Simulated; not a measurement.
# The cost of calculations on AlSi3HCl

AlSi3HCl (SMILES [Cl][Al-]12[Si]=[Si]1[SiH+]2) has 6 atoms, and is taken here as neutral and with spin multiplicity 2. A run at the CCSD(T)/def2-SVP level (95 basis functions) finished in 15 s, on 2 threads of an Arm Neoverse V2. Every run below took under a minute.

Neighbour distances: Al–Cl 2.10 Å, Si–Si 2.19 to 2.28 Å, Al–Si 2.41 to 2.57 Å, Si–H 1.51 Å. Single points, computed with an electronic-structure code. Settings: unrestricted. Each one ran with 2 threads of an Arm Neoverse V2.
- MP2 (def2-TZVPP, 224 functions; 25 frozen orbitals): 35 s; energy −1569.36647 hartree, correlation energy −0.56100 hartree
- CCSD(T) (def2-SVP, 95 functions; 25 frozen orbitals): 15 s; energy −1568.77937 hartree, correlation energy −0.51748 hartree

No ratio is drawn from the two times, since the runs differ in settings. ⟨S²⟩ of the unrestricted determinant reaches 1.20, against 0.75 for a pure spin state. The T1 diagnostic reaches 0.045, so coupled cluster is less dependable here than usual.

Another geometry was used too. Neighbour distances: Al–Cl 2.07 Å, Si–Si 2.23 to 2.42 Å, Al–Si 2.40 to 2.50 Å, Si–H 1.58 Å. Single point, run with an electronic-structure code. Settings: def2-SVP (95 functions); unrestricted; no search from other starts. r²SCAN-D4 took 7.2 s on 2 threads of an Arm Neoverse V2. Result: energy −1571.05581 hartree.

The CCSD(T)/def2-SVP run was launched with `dft run input.yaml --threads 2 --pin off --max-ram 4350MiB --events-out events.jsonl --progress --plain --runs-dir runs`.

Each time is the wall time of a single run on a host shared with other jobs, which makes it rough. The times of the program are those of a development build of December 2026. Unless noted, its times include a search for a lower state from other starts. Results belong to these settings; their convergence is not shown here.
